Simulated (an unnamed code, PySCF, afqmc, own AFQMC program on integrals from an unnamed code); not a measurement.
# The cost of calculations on SiH4

SiH4 has 5 atoms, and is taken here as neutral and with spin multiplicity 1. A run at the CCSDT(Q)/cc-pVTZ level (90 basis functions) finished in 57 s in the unnamed code, on 1 thread of an Arm Neoverse V1.

Neighbour distances: Si–H 1.48 Å. The geometry need not be a minimum. Single points, computed with the unnamed code.

| Method | Basis | Energy (hartree) | Correlation energy (hartree) | HOMO–LUMO gap (eV) | Wall time | Hardware | Notes |
| --- | --- | --- | --- | --- | --- | --- | --- |
| PBE | cc-pVTZ (90 functions) | −291.72286 | – | 8.83 | 0.66 s | 1 thread, Arm Neoverse V1 |  |
| r²SCAN | cc-pVTZ (90 functions) | −291.85634 | – | – | 1.5 s | 1 thread, Arm Neoverse V1 |  |
| HF | 6-31++G** (47 functions) | −291.23190 | – | 14.67 | 0.24 s | 1 thread, Intel Xeon Platinum 8488C (Sapphire Rapids) | also forces |
| B3LYP | cc-pVTZ (90 functions) | −291.91833 | – | – | 0.84 s | 1 thread, Arm Neoverse V1 |  |
| PBE0 | cc-pVTZ (90 functions) | −291.75837 | – | 11.03 | 1.3 s | 1 thread, Arm Neoverse V1 |  |
| ωB97M-V | cc-pVTZ (90 functions) | −291.84811 | – | 15.06 | 3.6 s | 1 thread, Arm Neoverse V1 |  |
| B2PLYP | cc-pVTZ (90 functions) | −291.76157 | – | – | 1.3 s | 1 thread, Arm Neoverse V1 | 5 frozen orbitals |
| MP2 | aug-cc-pVDZ (63 functions) | −291.36497 | −0.12174 | – | 0.40 s | 1 thread, Arm Neoverse V1 | 5 frozen orbitals |
| RPA@PBE | cc-pVTZ (90 functions) | −291.55663 | −0.31249 | – | 1.3 s | 1 thread, Arm Neoverse V1 | 5 frozen orbitals |
| SC-NEVPT2(2,2) | 6-31G (21 functions) | −291.23883 | – | – | 0.24 s | 1 thread, Arm Neoverse V1 | frozen core |
| CCSD(T) | cc-pVTZ (90 functions) | −291.43734 | −0.17683 | – | 1.0 s | 1 thread, Arm Neoverse V1 | 5 frozen orbitals |
| CCSD(T) | def2-TZVPP (98 functions) | −291.43564 | −0.17726 | – | 11 s | 1 × NVIDIA H100 + 1 thread, AMD EPYC 7R13 (Zen 3) | 5 frozen orbitals |
| CCSD(T) | def2-QZVPP (190 functions) | −291.45283 | −0.18501 | – | 10 s | 1 thread, Intel Xeon 6975P-C (Granite Rapids) | 5 frozen orbitals |
| BCCD(T) | cc-pVTZ (90 functions) | −291.43736 | −0.17685 | – | 1.4 s | 1 thread, Arm Neoverse V1 | 5 frozen orbitals |
| CCSDT | 6-31G (21 functions) | −291.26333 | −0.08947 | – | 2.9 s | 1 thread, AMD EPYC 7B13 (Zen 3) | no frozen orbitals; also forces |
| CCSDT(Q) | cc-pVTZ (90 functions) | −291.43817 | −0.17766 | – | 57 s | 1 thread, Arm Neoverse V1 | 5 frozen orbitals |
| CCSDTQ | 6-31G (21 functions) | −291.25998 | −0.08613 | – | 2.0 s | 1 thread, Arm Neoverse V1 | 5 frozen orbitals |
| full CI | 6-31G (21 functions) | −291.25998 | – | – | 3.5 s | 1 thread, Arm Neoverse V1 | 5 frozen orbitals |

With matching settings and hardware, RPA@PBE/cc-pVTZ took about 0.83 times as long as r²SCAN/cc-pVTZ, CCSD(T)/cc-pVTZ about 0.67 times and CCSDT(Q)/cc-pVTZ about 37 times. A ratio under one can come from fewer iterations or a quieter host. No ratio to r²SCAN/cc-pVTZ is drawn for some of the others, because of different hardware or settings or a very short run. CCSDT(Q)/cc-pVTZ lies 0.83 millihartree below CCSD(T)/cc-pVTZ.

Neighbour distances: Si–H 1.48 Å. Single points, run with PySCF 2.14.0.

| Method | Basis | Energy (hartree) | Correlation energy (hartree) | HOMO–LUMO gap (eV) | Hardware | Notes |
| --- | --- | --- | --- | --- | --- | --- |
| PBE | STO-3G (13 functions) | −288.34062 | – | 13.97 | 1 thread, Arm Neoverse V1 |  |
| r²SCAN | STO-3G (13 functions) | −288.49013 | – | 14.81 | 1 thread, Arm Neoverse V1 |  |
| HF | STO-3G (13 functions) | −287.90907 | – | 25.49 | 1 thread, Arm Neoverse N1 |  |
| B3LYP | STO-3G (13 functions) | −288.52771 | – | 16.18 | 1 thread, Arm Neoverse V1 |  |
| B2PLYP | STO-3G (13 functions) | −288.35664 | – | – | 1 thread, Arm Neoverse V1 | 5 frozen orbitals |
| MP2 | STO-3G (13 functions) | −287.95568 | −0.04661 | – | 1 thread, Arm Neoverse V1 | 5 frozen orbitals |
| CISD | STO-3G (13 functions) | −287.97722 | −0.06815 | – | 1 thread, Arm Neoverse V1 | 5 frozen orbitals |
| G₀W₀@SVWN5 | aug-cc-pVDZ (63 functions) | – | – | 13.19 | 1 thread, Intel Xeon Platinum 8488C (Sapphire Rapids) |  |
| CCSD(T) | STO-3G (13 functions) | −287.97997 | −0.07090 | – | 1 thread, Arm Neoverse V1 | 5 frozen orbitals |
| CCSDTQ | STO-3G (13 functions) | −287.98016 | −0.07109 | – | 1 thread, Arm Neoverse V1 | 5 frozen orbitals |

No ratio to PBE/STO-3G is drawn for the higher levels, because of different hardware or settings or a very short run. The GW gap is that between quasiparticle levels. CCSDTQ/STO-3G lies 0.19 millihartree below CCSD(T)/STO-3G.

Neighbour distances at the start: Si–H 1.49 Å. Geometry optimisations, computed with the unnamed code. Settings: cc-pV(T+d)Z (95 functions).

| Method | Energy (hartree) | Correlation energy (hartree) | Wall time | Hardware | Notes |
| --- | --- | --- | --- | --- | --- |
| PBE | −291.72552 | – | 2.0 s | 4 threads, Arm Neoverse N1 |  |
| r²SCAN | −291.85892 | – | 1.2 s | 4 threads, Intel Xeon 6975P-C (Granite Rapids) |  |
| PBE0 | −291.76104 | – | 0.93 s | 4 threads, Intel Xeon 6975P-C (Granite Rapids) |  |
| B2PLYP | −291.76451 | – | 3.6 s | 4 threads, Arm Neoverse V2 | 5 frozen orbitals |
| MP2 | −291.40662 | −0.14302 | 1.4 s | 4 threads, Intel Xeon 6975P-C (Granite Rapids) | 5 frozen orbitals |
| CCSD(T) | −291.44012 | −0.17655 | 8.0 s | 8 threads, Intel Xeon Platinum 8259CL (Cascade Lake) | 5 frozen orbitals |

No ratio to PBE is drawn for the higher levels, since the runs differ in hardware.

Neighbour distances: Si–H 1.48 Å. Single points, run with afqmc (an in-house AFQMC program). Settings: 8 correlated electrons; integrals made beforehand.

| Method | Basis | Energy (hartree) | Hardware | Notes |
| --- | --- | --- | --- | --- |
| AFQMC/HF | cc-pVDZ (38 functions) | −291.39344 | 1 thread, Intel Xeon 6975P-C (Granite Rapids) | phaseless, with the HF trial state; statistical error 0.68 millihartree |
| AFQMC/HF | cc-pVQZ (179 functions) | −291.45213 | 1 × NVIDIA H100 + 2 threads, AMD EPYC 7R13 (Zen 3) | phaseless, with the HF trial state; statistical error 0.81 millihartree |

The CCSDT(Q)/cc-pVTZ run was launched with `dft run in.yaml --threads 1 --pin off --events-out ev --progress --plain --max-ram 2393MiB`.

Times are wall-clock times, each measured once on a host shared with other jobs, which makes it rough. Other jobs may have used the GPU too. The unnamed code was a development build of December 2026, and later builds may differ in speed. Unless noted, its times include a search for a lower state from other starts. The results hold for the settings shown, and need not be converged.
